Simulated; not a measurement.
# The cost of calculations on GeSiHCl

GeSiHCl has 4 atoms, and is taken here as neutral and with spin multiplicity 1. A run at the CCSD(T)/def2-TZVPP level (146 basis functions) needed 31 s, on 1 thread of an Intel Xeon Platinum 8259CL (Cascade Lake). Every run below took under a minute.

Neighbour distances include: Ge–Cl 2.46 Å, Ge–Si 2.39 Å, Si–Cl 2.35 Å, Ge–H 1.87 Å. Single points, computed with an electronic-structure code. Each run used 1 thread of an Intel Xeon Platinum 8259CL (Cascade Lake).
- PBE0 (def2-TZVPD, 152 functions; also forces): 6.6 s; energy −2826.77036 hartree, HOMO–LUMO gap 3.67 eV, dipole 1.62 D
- CCSD(T) (def2-TZVPP, 146 functions; 19 frozen orbitals): 31 s; energy −2824.96184 hartree, correlation energy −0.58961 hartree

No ratio is drawn from the two times, since the runs differ in settings.

The CCSD(T)/def2-TZVPP run was launched with `dft run input.yaml --threads 1 --pin off --max-ram 2610MiB --events-out events.jsonl --progress --plain --runs-dir runs`.

Times are wall-clock times, each measured once on a shared host, where other jobs can slow it. The times of the program are those of a development build of December 2026. Unless noted, its times include a search for a lower state from other starts. Results belong to these settings; their convergence is not shown here.
